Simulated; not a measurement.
# What PBE and r²SCAN cost for LaPdCd

The system is a crystal of composition LaPdCd. A run at the r²SCAN level (9 atoms, 6×6×8 k mesh) took 3.3 min, on 2 threads of an Arm Neoverse N1. Every run below took under ten minutes.

Cell: 9 atoms, space group P-62m, edges of 7.760, 7.760 and 4.130 Å, angles of 90°, 90° and 120°, 23.93 Å³ per atom. Single points with forces and stress, run with an electronic-structure code. Settings: no spin polarisation.

| Method | Basis | k mesh | Gap (eV) | Pressure (GPa) | Largest force (eV/Å) | Wall time | Hardware | Notes |
| --- | --- | --- | --- | --- | --- | --- | --- | --- |
| PBE | PAW, 420 eV | 3×3×4 | none | 1.3 | 0.048 | 17 s | 1 thread, Arm Neoverse V2 |  |
| r²SCAN | PAW, 500 eV | 6×6×8 | none | −0.1 | 0.041 | 3.3 min | 2 threads, Arm Neoverse N1 | also Bader charges and fields on a grid |

No cost ratio is given, since the runs differ in hardware and settings.

Starting cell: 9 atoms, space group P-62m, edges of 4.052, 7.689 and 7.689 Å, angles of 120°, 90° and 90°, 23.05 Å³ per atom. Relaxation of cell and atoms, computed with an electronic-structure code. Settings: plane waves to 500 eV with PAW; an 8×6×6 k mesh; no spin polarisation. r²SCAN took 6.7 min on 8 threads of an Arm Neoverse N1. Result: relaxed volume 23.90 Å³/atom, no gap.

The r²SCAN (single point) run was launched with `dft run input.yaml --threads 2 --pin off --max-ram 4096MiB --backend cpu --events-out ev --progress --plain --runs-dir out`.

Each time is the wall time of a single run on a shared host, where other jobs can slow it. The times of the program are those of a development build of December 2026. The results hold for the settings shown, and need not be converged.
